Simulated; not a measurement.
# What HF and r²SCAN cost for C4H4Cl2O

C4H4Cl2O (SMILES ClC1=COCC1Cl) has 11 atoms, and is taken here as neutral and with spin multiplicity 1. A run at the r²SCAN-D4/def2-SVP level (126 basis functions) took 3.9 s, on 2 threads of an Intel Xeon at 2.7 GHz. Every run below took under ten seconds.

Neighbour distances: C–Cl 1.71 to 1.81 Å, C–O 1.35 to 1.43 Å, C–C 1.33 to 1.53 Å, C–H 1.07 to 1.09 Å. Single points, run with an electronic-structure code. Each run used 2 threads of an Intel Xeon at 2.7 GHz.

| Method | Basis | Energy (hartree) | Wall time | Notes |
| --- | --- | --- | --- | --- |
| r²SCAN-D4 | def2-SVP (126 functions) | −1149.77659 | 3.9 s | no search from other starts |
| HF | STO-3G (47 functions) | −1134.93002 | 0.51 s |  |

No cost ratio is given, since the runs differ in settings.

The r²SCAN-D4/def2-SVP run was launched with `dft run input.yaml --threads 2 --pin off --max-ram 4350MiB --events-out events.jsonl --progress --plain --runs-dir runs`.

Times are wall-clock times, each measured once on a host shared with other jobs, which makes it rough. The program was a development build of December 2026, and later builds may differ in speed. Unless noted, its times include a search for a lower state from other starts. Results belong to these settings; their convergence is not shown here.
